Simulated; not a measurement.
# Rb2PbO2: results and run times by method

The system is a crystal of composition Rb2PbO2. A run at the r²SCAN level (10 atoms, 12×12×2 k mesh) finished in 88 s, on 1 thread of an Arm Neoverse V2.

Cell: 10 atoms, space group P6_3/mmc, edges of 3.876, 3.876 and 23.233 Å, angles of 90°, 90° and 120°, 30.23 Å³ per atom. Single points with forces and stress, computed with an electronic-structure code. Settings: no spin polarisation. Each one ran with 1 thread of an Arm Neoverse V2.

| Method | Basis | k mesh | Gap (eV) | Pressure (GPa) | Largest force (eV/Å) | Wall time |
| --- | --- | --- | --- | --- | --- | --- |
| PBE | PAW, 420 eV | 6×6×1 | none | 0.0 | 0.028 | 6.5 s |
| r²SCAN | PAW, 500 eV | 12×12×2 | none | −1.2 | 0.136 | 88 s |

No cost ratio is given, since the runs differ in settings.

The r²SCAN run was launched with `dft run input.yaml --threads 1 --pin off --max-ram 2560MiB --backend cpu --events-out ev --progress --plain --runs-dir out`.

Each time is the wall time of a single run on a host shared with other jobs, which makes it rough. The times of the program are those of a development build of December 2026. Results belong to these settings; their convergence is not shown here.
